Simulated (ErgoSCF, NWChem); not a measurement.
What PBE and TPSSh cost for AlOCl

AlOCl has 3 atoms, and is taken here with a charge of −1 and with spin multiplicity 2. A run at the TPSSh-D3(BJ)/x2c-SVPall-2c level (56 basis functions) finished in 15 s in NWChem, on 1 thread of an Intel Xeon 6975P-C (Granite Rapids). Every run below took under a minute.

Neighbour distances: Al–Cl 2.01 Å, Al–O 1.57 Å. Single point, run with NWChem 7.3.0. Settings: x2c-SVPall-2c (56 functions); unrestricted; DKH2. TPSSh-D3(BJ) took 15 s on 1 thread of an Intel Xeon 6975P-C (Granite Rapids). Result: energy −779.54019 hartree.

The highest filled level lies above zero in at least one run, where the extra charge is then held only by the finite basis.

The geometry is the same as above. Single point, computed with ErgoSCF 3.8. Settings: 6-31+G (47 functions); unrestricted. PBE took 34 s on 1 thread of an Intel Xeon at 2.5 GHz (Skylake/Cascade Lake). Result: energy −777.44774 hartree.

The TPSSh-D3(BJ)/x2c-SVPall-2c run was launched with:
    python run.py

Each time is the wall time of a single run on a host shared with other jobs, which makes it rough. The results hold for the settings shown, and need not be converged.
